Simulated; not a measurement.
# How long does CCSD(T) take for Si2N2H12?

Si2N2H12 has 16 atoms, and is taken here as neutral and with spin multiplicity 1. A run at the CCSD(T)/def2-TZVPP level (314 basis functions) finished in 2.0 min, on 8 threads of an AMD EPYC 7R43 (Zen 3). Every run below took under five minutes.

Neighbour distances include: Si–Si 2.34 Å, Si–N 1.74 Å, Si–H 1.48 to 1.50 Å, N–H 1.01 to 1.02 Å. No bond of normal length joins Si2NH7, H2 and NH3, which come within 2.30 Å. The geometry need not be a minimum. Single points, computed with an electronic-structure code. Each one ran with 8 threads of an AMD EPYC 7R43 (Zen 3).

| Method | Basis | Energy (hartree) | Correlation energy (hartree) | HOMO–LUMO gap (eV) | Wall time | Notes |
| --- | --- | --- | --- | --- | --- | --- |
| BLYP-D4 | def2-TZVPP (314 functions) | −695.72029 | – | – | 1.4 s |  |
| PBE-D4 | def2-TZVPP (314 functions) | −695.31493 | – | – | 1.3 s |  |
| B97M-V | def2-TZVPP (314 functions) | −695.59824 | – | – | 4.5 s |  |
| r²SCAN-D4 | def2-TZVPP (314 functions) | −695.64403 | – | – | 2.1 s |  |
| HF | STO-3G (40 functions) | −685.60378 | – | – | 0.15 s |  |
| B3LYP-D4 | def2-TZVPP (314 functions) | −695.84409 | – | – | 1.9 s |  |
| PBE0-D4 | def2-TZVPP (314 functions) | −695.38843 | – | 7.14 | 2.0 s |  |
| ωB97M-V | def2-TZVPP (314 functions) | −695.63916 | – | – | 4.7 s |  |
| PBE-QIDH | def2-TZVPP (314 functions) | −695.19839 | – | – | 3.6 s | 12 frozen orbitals |
| MP2 | def2-QZVPP (614 functions) | −694.63384 | −0.80138 | – | 16 s | 12 frozen orbitals |
| RPA@PBE | def2-TZVPP (314 functions) | −695.09523 | −1.34292 | – | 3.9 s | 12 frozen orbitals |
| CCSD(T) | def2-TZVPP (314 functions) | −694.65374 | −0.84566 | – | 2.0 min | 12 frozen orbitals |

On like hardware and at like settings, PBE-QIDH/def2-TZVPP took about 2.7 times as long as PBE-D4/def2-TZVPP, RPA@PBE/def2-TZVPP about 3.0 times and CCSD(T)/def2-TZVPP about 92 times. No ratio to PBE-D4/def2-TZVPP is drawn for MP2/def2-QZVPP, since the runs differ in settings.

The CCSD(T)/def2-TZVPP run was launched with `dft run in.yaml --threads 8 --pin off --events-out ev --progress --plain --max-ram 19148MiB`.

Each time is the wall time of a single run on a shared host, where other jobs can slow it. The times of the program are those of a development build of December 2026. Unless noted, its times include a search for a lower state from other starts. Results belong to these settings; their convergence is not shown here.
